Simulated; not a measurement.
# GeP2H: results and run times by method

GeP2H has 4 atoms, and is taken here as neutral and with spin multiplicity 2. A run at the CCSDT(Q)/cc-pVDZ level (68 basis functions) finished in 3.5 min, on 1 thread of an Arm Neoverse V1. Every run below took under five minutes.

Neighbour distances: Ge–P 2.29 Å, P–P 2.05 Å, P–H 1.43 Å. Single points, run with an electronic-structure code. Each run used 1 thread of an Arm Neoverse V1.

| Method | Basis | Energy (hartree) | Correlation energy (hartree) | Dipole (D) | Wall time | Notes |
| --- | --- | --- | --- | --- | --- | --- |
| PBE | cc-pVDZ (68 functions) | −2759.61416 | – | – | 17 s | unrestricted |
| r²SCAN | cc-pVDZ (68 functions) | −2760.17289 | – | 1.00 | 48 s | unrestricted; also forces |
| HF | cc-pVDZ (68 functions) | −2757.36512 | – | – | 13 s | unrestricted |
| B3LYP | cc-pVDZ (68 functions) | −2760.31762 | – | – | 13 s | unrestricted |
| BHLYP | cc-pVDZ (68 functions) | −2760.20831 | – | – | 7.5 s | unrestricted |
| CAM-B3LYP | cc-pVDZ (68 functions) | −2760.35561 | – | – | 10 s | unrestricted |
| B2PLYP | cc-pVDZ (68 functions) | −2759.55144 | – | – | 14 s | 24 frozen orbitals; unrestricted |
| MP2 | STO-3G (37 functions) | −2744.21649 | −0.07228 | – | 5.5 s | no frozen orbitals; unrestricted; scalar-relativistic; also forces |
| RPA@PBE | cc-pVDZ (68 functions) | −2757.83345 | −0.52285 | – | 26 s | 24 frozen orbitals; unrestricted |
| CCSD(T) | cc-pVDZ (68 functions) | −2757.69825 | −0.35336 | – | 66 s | 24 frozen orbitals; restricted open-shell; also forces |
| CCSDT(Q) | cc-pVDZ (68 functions) | −2757.70237 | −0.33725 | – | 3.5 min | 24 frozen orbitals; unrestricted |

No ratio to PBE/cc-pVDZ is drawn for the higher levels, because of different settings or searches for a lower state. ⟨S²⟩ of the unrestricted determinant reaches 1.43, against 0.75 for a pure spin state. The T1 diagnostic reaches 0.066, so coupled cluster is less dependable here than usual.

The CCSDT(Q)/cc-pVDZ run was launched with `dft run in.yaml --threads 1 --pin off --events-out ev --progress --plain --max-ram 2393MiB`.

Each time is the wall time of a single run on a shared host, where other jobs can slow it. The times of the program are those of a development build of December 2026. Unless noted, its times include a search for a lower state from other starts. The results hold for the settings shown, and need not be converged.
